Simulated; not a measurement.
# How long does CCSD(T) take for Mg2S2?

Mg2S2 has 4 atoms, and is taken here with a charge of +1 and with spin multiplicity 2. A run at the CCSD(T)/def2-TZVPP level (148 basis functions) finished in 30 s, on 4 threads of an Arm Neoverse V1, building on an earlier run.

Neighbour distances: Mg–S 2.33 Å, Mg–Mg 2.63 Å. Single points, computed with an electronic-structure code. Settings: unrestricted; no search from other starts; started from an earlier run. Each run used 4 threads of an Arm Neoverse V1.
- PBE-D4 (def2-TZVP, 138 functions): 1.7 s; energy −1195.83292 hartree
- r²SCAN-D4 (def2-TZVP, 138 functions): 4.9 s; energy −1196.31357 hartree
- PBE0-D4 (def2-TZVP, 138 functions): 3.8 s; energy −1195.92572 hartree
- CCSD(T) (def2-TZVPP, 148 functions; 12 frozen orbitals): 30 s; energy −1194.93693 hartree, correlation energy −0.75620 hartree

No ratio to PBE-D4/def2-TZVP is drawn for r²SCAN-D4/def2-TZVP, PBE0-D4/def2-TZVP or CCSD(T)/def2-TZVPP, because of different settings or a start from an earlier run.

The CCSD(T)/def2-TZVPP run was launched with `dft run in.yaml --threads 4 --pin off --events-out ev --progress --plain --max-ram 3916MiB`.

Each time is the wall time of a single run on a shared host, where other jobs can slow it. The times of the program are those of a development build of December 2026. The results hold for the settings shown, and need not be converged.
